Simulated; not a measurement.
# The cost of calculations on C4H7NOSi

C4H7NOSi (SMILES NC1=C[SiH2]C=C1O) has 14 atoms, and is taken here as neutral and with spin multiplicity 1. A run at the r²SCAN-D4/def2-SVP level (137 basis functions) took 3.6 s, on 2 threads of an Intel Xeon at 2.7 GHz. Every run below took under ten seconds.

Neighbour distances include: Si–C 1.87 to 1.88 Å, C–O 1.37 Å, C–N 1.37 Å, C–C 1.34 to 1.47 Å. Single points, run with an electronic-structure code. Hardware for each run: 2 threads of an Intel Xeon at 2.7 GHz.

| Method | Basis | Energy (hartree) | HOMO–LUMO gap (eV) | Wall time | Notes |
| --- | --- | --- | --- | --- | --- |
| r²SCAN-D4 | def2-SVP (137 functions) | −575.59462 | 3.38 | 3.6 s | no search from other starts |
| HF | STO-3G (46 functions) | −566.82309 | – | 0.65 s |  |

No ratio is drawn from the two times, since the runs differ in settings.

The r²SCAN-D4/def2-SVP run was launched with `dft run input.yaml --threads 2 --pin off --max-ram 5220MiB --events-out events.jsonl --progress --plain --runs-dir runs`.

Each time is the wall time of a single run on a shared host, where other jobs can slow it. The times of the program are those of a development build of December 2026. Unless noted, its times include a search for a lower state from other starts. Results belong to these settings; their convergence is not shown here.
